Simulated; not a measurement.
# The cost of calculations on C4H5ClSSi

C4H5ClSSi (SMILES S[SiH]1C=CC(Cl)=C1) has 12 atoms, and is taken here as neutral and with spin multiplicity 1. A run at the CCSD(T)/def2-SVP level (135 basis functions) needed 23 s, on 2 threads of an Intel Xeon Platinum 8488C (Sapphire Rapids). Every run below took under a minute.

Neighbour distances include: Si–S 2.16 Å, C–Cl 1.75 Å, Si–C 1.87 to 1.89 Å, C–C 1.35 to 1.49 Å. Single points, computed with an electronic-structure code. Each run used 2 threads of an Intel Xeon Platinum 8488C (Sapphire Rapids).

| Method | Basis | Energy (hartree) | Correlation energy (hartree) | Wall time | Notes |
| --- | --- | --- | --- | --- | --- |
| MP2 | def2-TZVPP (320 functions) | −1301.54449 | −1.10699 | 16 s | 19 frozen orbitals |
| CCSD(T) | def2-SVP (135 functions) | −1300.83852 | −0.97368 | 23 s | 19 frozen orbitals |

No ratio is drawn from the two times, since the runs differ in settings.

Another geometry was used too. Neighbour distances include: Si–S 2.15 Å, C–Cl 1.72 Å, Si–C 1.88 to 1.89 Å, C–C 1.34 to 1.46 Å. Single point, computed with an electronic-structure code. Settings: def2-SVP (135 functions); no search from other starts. r²SCAN-D4 took 2.4 s on 2 threads of an Intel Xeon Platinum 8488C (Sapphire Rapids). Result: energy −1302.66971 hartree, HOMO–LUMO gap 3.38 eV.

The CCSD(T)/def2-SVP run was launched with `dft run input.yaml --threads 2 --pin off --max-ram 5220MiB --events-out events.jsonl --progress --plain --runs-dir runs`.

Times are wall-clock times, each measured once on a shared host, where other jobs can slow it. The program was a development build of December 2026, and later builds may differ in speed. Unless noted, its times include a search for a lower state from other starts. The results hold for the settings shown, and need not be converged.
